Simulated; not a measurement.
# Be5Te2 at 2 levels of theory: results, times and hardware

The system is a crystal of composition Be5Te2. A run at the r²SCAN level (7 atoms, 12×12×12 k mesh) finished in 8.1 min, on 1 thread of an Intel Xeon 6975P-C (Granite Rapids).

Cell: 7 atoms, space group R3, edges of 8.927 Å, angles of 25.1°, 16.12 Å³ per atom. Single points with forces, stress, bands on a path, DOS, Bader charges, populations and fields on a grid, run with an electronic-structure code. Settings: a 12×12×12 k mesh; no spin polarisation. Each one ran with 1 thread of an Intel Xeon 6975P-C (Granite Rapids).

| Method | Basis | Gap (eV) | Pressure (GPa) | Largest force (eV/Å) | Wall time |
| --- | --- | --- | --- | --- | --- |
| PBE | PAW, 420 eV | none | 0.0 | 0.001 | 5.0 min |
| r²SCAN | PAW, 500 eV | none | 0.2 | 0.118 | 8.1 min |

No ratio is drawn from the two times, since the runs differ in settings.

The r²SCAN run was launched with `dft run input.yaml --threads 1 --pin off --max-ram 2560MiB --backend cpu --events-out ev --progress --plain --runs-dir out`.

Each time is the wall time of a single run on a shared host, where other jobs can slow it. The times of the program are those of a development build of December 2026. The results hold for the settings shown, and need not be converged.
